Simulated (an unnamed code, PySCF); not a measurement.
# What r²SCAN cost for C2H10Ge2

C2H10Ge2 (SMILES C[CH]([GeH3])[GeH3]) has 14 atoms, and is taken here as neutral and with spin multiplicity 1.

Neighbour distances: Ge–C 1.97 Å, C–C 1.52 Å, Ge–H 1.50 Å, C–H 1.09 Å. Single points, computed with the unnamed code. Hardware for each run: 4 threads of an Arm Neoverse V1.

| Method | Basis | Energy (hartree) | Wall time | Notes |
| --- | --- | --- | --- | --- |
| r²SCAN-D4 | def2-SVP (142 functions) | −4235.56716 | 2.1 s | no search from other starts |
| HF | STO-3G (56 functions) | −4184.18740 | 0.26 s |  |

No ratio is drawn from the two times, since the runs differ in settings.

Another geometry was used too. Neighbour distances: Ge–C 1.98 Å, C–C 1.52 Å, Ge–H 1.50 Å, C–H 1.09 Å. NMR calculation with field gradients and fields on a grid, computed with PySCF 2.14.0 (with in-house routines). Settings: pcSseg-1 (166 functions); density fitting; PBE0. Result: mean C shielding 177.1 ppm, mean H shielding 29.05 ppm, HOMO–LUMO gap 8.73 eV.

The r²SCAN-D4/def2-SVP run was launched with `dft run input.yaml --threads 4 --pin off --max-ram 7830MiB --events-out events.jsonl --progress --plain --runs-dir runs`.

Each time is the wall time of a single run on a host shared with other jobs, which makes it rough. The unnamed code was a development build of December 2026, and later builds may differ in speed. Unless noted, its times include a search for a lower state from other starts. Results belong to these settings; their convergence is not shown here.
